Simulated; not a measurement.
What PBE and CCSD(T) cost for AsNH4Te

AsNH4Te (SMILES N[AsH][TeH]) has 7 atoms, and is taken here as neutral and with spin multiplicity 3, which need not be its ground state. A run at the CCSD(T)/def2-SVP level (92 basis functions) took 3.8 min, on 1 thread of an Arm Neoverse V1. Every run below took under five minutes.

Neighbour distances include: As–Te 2.61 Å, As–N 1.84 Å, Te–H 1.66 Å, As–H 1.52 Å. Single points, computed with an electronic-structure code. Settings: def2-SVP (92 functions); unrestricted; core potential. Each one ran with 1 thread of an Arm Neoverse V1.

Method    Energy (hartree)  Correlation energy (hartree)  Wall time  Notes
BLYP      −2560.57577       –                             21 s
PBE       −2560.19750       –                             21 s
r²SCAN    −2560.67769       –                             50 s
HF        −2557.52693       –                             20 s
B3LYP     −2560.73601       –                             41 s
HSE06     −2560.27862       –                             47 s
PBE0      −2560.28079       –                             45 s
PBE-QIDH  −2559.62670       –                             44 s       14 frozen orbitals
MP2       −2558.04214       −0.51520                      18 s       14 frozen orbitals
RPA@PBE   −2558.31289       −0.84277                      42 s       14 frozen orbitals
CCSD(T)   −2558.08992       −0.56298                      3.8 min    14 frozen orbitals

No ratio to PBE is drawn for the higher levels, because of different settings or searches for a lower state. MP2 gives 92 % of the correlation energy of CCSD(T).

The CCSD(T) run was launched with:
    dft run in.yaml --threads 1 --pin off --max-ram 2610MiB --events-out events.jsonl --progress --plain --runs-dir runs

Times are wall-clock times, each measured once on a shared host, where other jobs can slow it. The program was a development build of December 2026, and later builds may differ in speed. Unless noted, its times include a search for a lower state from other starts. The results hold for the settings shown, and need not be converged.
